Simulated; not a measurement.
# How long does RPA@PBE take for Au5H8?

Au5H8 has 13 atoms, and is taken here with a charge of −1 and with spin multiplicity 1. A run at the RPA@PBE/def2-TZVPD level (287 basis functions) took 26 s, on 4 threads of an Arm Neoverse V2, building on an earlier run. Every run below took under a minute.

Neighbour distances: Au–Au 2.70 to 3.17 Å, Au–H 1.60 to 1.83 Å. Single points, computed with an electronic-structure code. Settings: def2-TZVPD (287 functions); no search from other starts; core potential; started from an earlier run. Each run used 4 threads of an Arm Neoverse V2.

| Method | Energy (hartree) | Correlation energy (hartree) | HOMO–LUMO gap (eV) | Wall time | Notes |
| --- | --- | --- | --- | --- | --- |
| BLYP-D4 | −683.58898 | – | 2.28 | 8.0 s |  |
| PBE-D4 | −683.89088 | – | 2.32 | 7.0 s | also forces |
| r²SCAN-D4 | −683.98589 | – | 2.50 | 13 s |  |
| PBE0-D4 | −683.64200 | – | 3.62 | 13 s |  |
| r²SCANh-D4 | −683.85309 | – | 3.00 | 17 s |  |
| ωB97X-V | −683.46677 | – | 7.01 | 29 s |  |
| MP2 | −681.10001 | −2.49213 | – | 14 s | no frozen orbitals |
| RPA@PBE | −681.67169 | −3.19310 | – | 26 s | no frozen orbitals |

No ratio to PBE-D4 is drawn for the higher levels, since the runs differ in settings.

The RPA@PBE run was launched with `dft run in.yaml --threads 4 --pin off --events-out ev --progress --plain --max-ram 4787MiB`.

Times are wall-clock times, each measured once on a host shared with other jobs, which makes it rough. The times of the program are those of a development build of December 2026. Results belong to these settings; their convergence is not shown here.
